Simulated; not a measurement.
How long does RPA@PBE take for Cd7Se6Br2?

Cd7Se6Br2 has 15 atoms, and is taken here as neutral and with spin multiplicity 1. A run at the RPA@PBE/def2-SVP level (473 basis functions) took 11 s, on one NVIDIA H100 GPU and 2 threads of an AMD EPYC 7R13 (Zen 3), building on an earlier run. Every run below took under a minute.

Neighbour distances: Cd–Cd 2.66 to 3.54 Å, Cd–Br 2.48 to 2.52 Å, Cd–Se 2.50 to 3.09 Å, Se–Se 2.39 to 2.46 Å. Single points, run with an electronic-structure code. Settings: def2-SVP (473 functions); no search from other starts; core potential; started from an earlier run. Hardware for each run: one NVIDIA H100 GPU and 2 threads of an AMD EPYC 7R13 (Zen 3).

Method     Energy (hartree)  Correlation energy (hartree)  HOMO–LUMO gap (eV)  Dipole (D)  Wall time  Notes
BLYP-D4    −20729.97687      –                             1.57                –           4.4 s      density fitting
PBE-D4     −20727.07726      –                             1.63                2.02        5.5 s      density fitting; also forces
r²SCAN-D4  −20730.32038      –                             1.89                –           6.5 s      density fitting
PBE0-D4    −20727.64005      –                             3.04                –           6.0 s      density fitting
MP2        −20714.34687      −4.52413                      –                   –           10 s       72 frozen orbitals
RPA@PBE    −20715.64991      −6.11060                      –                   –           11 s       72 frozen orbitals

No ratio to PBE-D4 is drawn for the higher levels, since the runs differ in settings.

The RPA@PBE run was launched with:
    dft run in.yaml --threads 2 --pin off --events-out ev --progress --plain --max-ram 31744MiB --backend cuda --devices 0, --max-vram 18GiB

Times are wall-clock times, each measured once on a shared host, where other jobs can slow it. Other jobs may have used the GPU too. The times of the program are those of a development build of December 2026. The results hold for the settings shown, and need not be converged.
